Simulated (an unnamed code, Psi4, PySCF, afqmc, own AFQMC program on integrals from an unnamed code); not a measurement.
# How long does CCSDT(Q) take for SiNH5?

SiNH5 has 7 atoms, and is taken here as neutral and with spin multiplicity 1. A run at the CCSDT(Q)/cc-pVTZ level (134 basis functions) took 32 s in the unnamed code, on one NVIDIA H100 GPU and 2 threads of an AMD EPYC 7R13 (Zen 3).

Neighbour distances: Si–N 1.72 Å, Si–H 1.49 Å, N–H 1.01 Å. The geometry need not be a minimum. Single points, run with the unnamed code.

| Method | Basis | Energy (hartree) | Correlation energy (hartree) | HOMO–LUMO gap (eV) | Dipole (D) | Wall time | Hardware | Notes |
| --- | --- | --- | --- | --- | --- | --- | --- | --- |
| BLYP | cc-pVTZ (134 functions) | −347.26751 | – | – | – | 1.2 s | 1 × NVIDIA H100 + 2 threads, AMD EPYC 7R13 (Zen 3) |  |
| PBE | cc-pVTZ (134 functions) | −347.06782 | – | 5.60 | – | 1.3 s | 1 × NVIDIA H100 + 2 threads, AMD EPYC 7R13 (Zen 3) |  |
| r²SCAN | cc-pVTZ (134 functions) | −347.23778 | – | – | – | 1.1 s | 1 × NVIDIA H100 + 2 threads, AMD EPYC 7R13 (Zen 3) |  |
| HF | cc-pVDZ (57 functions) | −346.30547 | – | 14.93 | 1.38 | 1.6 s | 1 thread, Arm Neoverse V1 | also forces |
| B3LYP | cc-pVTZ (134 functions) | −347.32794 | – | – | – | 1.1 s | 1 × NVIDIA H100 + 2 threads, AMD EPYC 7R13 (Zen 3) |  |
| PBE0 | cc-pVTZ (134 functions) | −347.10648 | – | 7.89 | – | 1.4 s | 1 × NVIDIA H100 + 2 threads, AMD EPYC 7R13 (Zen 3) |  |
| ωB97M-V | cc-pVTZ (134 functions) | −347.24109 | – | 11.84 | – | 1.5 s | 1 × NVIDIA H100 + 2 threads, AMD EPYC 7R13 (Zen 3) |  |
| PBE-QIDH | cc-pVTZ (134 functions) | −347.01761 | – | – | – | 22 s | 1 × NVIDIA H100 + 2 threads, AMD EPYC 7R13 (Zen 3) | 6 frozen orbitals |
| MP2 | 6-31++G** (72 functions) | −346.58226 | −0.28116 | – | – | 1.1 s | 1 thread, Arm Neoverse V1 | 6 frozen orbitals; no search from other starts; also forces |
| RPA@PBE | cc-pVTZ (134 functions) | −346.94998 | −0.62630 | – | – | 1.5 s | 1 × NVIDIA H100 + 2 threads, AMD EPYC 7R13 (Zen 3) | 6 frozen orbitals |
| SC-NEVPT2(8,8) | cc-pVDZ (57 functions) | −346.57965 | – | – | – | 7.0 s | 1 thread, Arm Neoverse V1 | frozen core |
| CCSD(T) | cc-pVTZ (134 functions) | −346.74413 | −0.39537 | – | – | 1.9 s | 1 × NVIDIA H100 + 2 threads, AMD EPYC 7R13 (Zen 3) | 6 frozen orbitals |
| CCSD(T) | def2-QZVPP (277 functions) | −346.78078 | −0.41778 | – | – | 4.9 s | 1 × NVIDIA H100 + 1 thread, AMD EPYC 7R13 (Zen 3) | 6 frozen orbitals |
| BCCD(T) | cc-pVTZ (134 functions) | −346.74419 | −0.39543 | – | – | 1.8 s | 1 × NVIDIA H100 + 2 threads, AMD EPYC 7R13 (Zen 3) | 6 frozen orbitals |
| CCSDT | STO-3G (19 functions) | −342.36373 | −0.11791 | – | – | 1.9 s | 1 thread, Arm Neoverse V1 | 6 frozen orbitals; unrestricted |
| CCSDT(Q) | cc-pVTZ (134 functions) | −346.74530 | −0.39654 | – | – | 32 s | 1 × NVIDIA H100 + 2 threads, AMD EPYC 7R13 (Zen 3) | 6 frozen orbitals |

No ratio to PBE/cc-pVTZ is drawn for the higher levels, because of different hardware or settings or a GPU on a shared host. CCSDT(Q)/cc-pVTZ lies 1.17 millihartree below CCSD(T)/cc-pVTZ. A busy host probably lengthened the run of PBE-QIDH/cc-pVTZ.

The geometry is the same as above. Single point, computed with afqmc (an in-house AFQMC program). Settings: cc-pVDZ (57 functions); 14 correlated electrons; integrals made beforehand. AFQMC/HF (phaseless, with the HF trial state; statistical error 2.26 millihartree) result: energy −346.63426 hartree.

Neighbour distances: Si–N 1.72 Å, Si–H 1.49 Å, N–H 1.01 Å. Single points, computed with Psi4 1.11. Settings: def2-TZVP (98 functions).

| Method | Energy (hartree) | Correlation energy (hartree) | HOMO–LUMO gap (eV) | Dipole (D) | Notes |
| --- | --- | --- | --- | --- | --- |
| PBE | −347.06879 | – | 5.52 | 1.39 | also forces |
| r²SCAN | −347.23673 | – | 6.40 | 1.41 | also forces |
| HF | −346.34808 | – | 13.98 | 1.36 | also forces |
| PBE0 | −347.10673 | – | 7.77 | 1.37 |  |
| DSD-PBEP86 | −346.91211 | – | – | – | 6 frozen orbitals; density fitting for correlation |
| MP2 | −346.68398 | −0.33591 | – | – | 6 frozen orbitals |
| MP3 | −346.71164 | −0.36357 | – | – | 6 frozen orbitals |
| CCSD(T) | −346.72831 | −0.38023 | – | – | 6 frozen orbitals |

MP2 gives 88 % of the correlation energy of CCSD(T).

The geometry is the same as just above. Single points, run with PySCF 2.14.0.

| Method | Basis | Energy (hartree) | Correlation energy (hartree) | HOMO–LUMO gap (eV) | Dipole (D) | Notes |
| --- | --- | --- | --- | --- | --- | --- |
| PBE | def2-TZVP (98 functions) | −347.06879 | – | 5.52 | 1.39 |  |
| r²SCAN | def2-TZVP (98 functions) | −347.23675 | – | 6.40 | 1.41 |  |
| PBE0 | def2-TZVP (98 functions) | −347.10673 | – | 7.77 | 1.37 |  |
| B2PLYP | def2-TZVP (98 functions) | −347.12606 | – | – | – | 6 frozen orbitals |
| MP2 | pcseg-2 (134 functions) | −346.69313 | −0.34725 | – | – | 6 frozen orbitals; also forces |
| CCSD(T) | def2-TZVP (98 functions) | −346.72831 | −0.38023 | – | – | 6 frozen orbitals |

The CCSDT(Q)/cc-pVTZ run was launched with `dft run in.yaml --threads 2 --pin off --events-out ev --progress --plain --max-ram 16896MiB --backend cuda --devices 0, --max-vram 18GiB`.

Times are wall-clock times, each measured once on a shared host, where other jobs can slow it. Other jobs may have used the GPU too. The unnamed code was a development build of December 2026, and later builds may differ in speed. Unless noted, its times include a search for a lower state from other starts. Results belong to these settings; their convergence is not shown here.
